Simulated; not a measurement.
# GaSiH7O2: results and run times by method

GaSiH7O2 has 11 atoms, and is taken here as neutral and with spin multiplicity 1. A geometry optimisation at the r²SCAN/def2-SVP level (113 basis functions) needed 40 s, on 4 threads of an Arm Neoverse V1. Every run below took under a minute.

Neighbour distances at the start include: Ga–O 1.80 Å, Si–O 1.66 Å, Ga–H 1.55 Å, Si–H 1.49 to 1.50 Å. No bond of normal length joins GaSiH5O and H2O, which come within 2.21 Å. Geometry optimisation, computed with an electronic-structure code. Settings: def2-SVP (113 functions). r²SCAN took 40 s on 4 threads of an Arm Neoverse V1. Result: energy −2368.50136 hartree, dipole 2.96 D.

Neighbour distances at the start include: Ga–O 1.81 Å, Si–O 1.68 Å, Ga–H 1.57 Å, Si–H 1.50 to 1.51 Å. No bond of normal length joins GaSiH5O and H2O, which come within 2.21 Å. Geometry optimisation, run with an electronic-structure code. Settings: def2-SVP (113 functions). PBE took 31 s on 2 threads of an Intel Xeon Platinum 8488C (Sapphire Rapids). Result: energy −2367.98977 hartree, dipole 2.56 D.

The r²SCAN run was launched with `dft run input.yaml --threads 4 --pin off --max-ram 5120MiB --backend cpu --events-out ev --progress --plain --runs-dir out`.

Each time is the wall time of a single run on a shared host, where other jobs can slow it. The program was a development build of December 2026, and later builds may differ in speed. Unless noted, its times include a search for a lower state from other starts. The results hold for the settings shown, and need not be converged.
